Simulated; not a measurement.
# What PBE and HSE06 cost for CuSi17N24

The system is a supercell of composition CuSi17N24 with a charge of −3 per cell. A run at the HSE06 level (42 atoms, 1×1×1 shifted k mesh) finished in 22 s, on 8 threads of an Arm Neoverse V2, building on an earlier run.

Cell: 42 atoms, edges of 7.663, 7.663 and 8.778 Å, angles of 90°, 90° and 120°, 10.63 Å³ per atom. Single points with forces, computed with an electronic-structure code. Settings: a 1×1×1 shifted k mesh; no spin polarisation. Hardware for each run: 8 threads of an Arm Neoverse V2.

| Method | Basis | Gap (eV) | Largest force (eV/Å) | Wall time | Notes |
| --- | --- | --- | --- | --- | --- |
| PBE | PAW (an earlier set), 420 eV | 2.46 | 0.024 | 1.8 s | started from an earlier run |
| r²SCAN | PAW (an earlier set), 500 eV | 2.76 | 0.320 | 5.1 s |  |
| HSE06 | PAW (an earlier set), 420 eV | 3.99 | 0.555 | 22 s | started from an earlier run; also populations and analysis of states |

No ratio to PBE is drawn for r²SCAN or HSE06, since the runs differ in settings. The gap is 1.53 eV wider with HSE06 than with PBE.

The HSE06 run was launched with `dft run input.yaml --threads 8 --pin off --max-ram 18841MiB --backend cpu --events-out ev --progress --plain --runs-dir out`.

Each time is the wall time of a single run on a host shared with other jobs, which makes it rough. The times of the program are those of a development build of December 2026. Gaps lie between the cell's highest filled and lowest empty level on the k mesh. The 1×1×1 mesh is coarse, and a denser one would cost more. The results hold for the settings shown, and need not be converged.
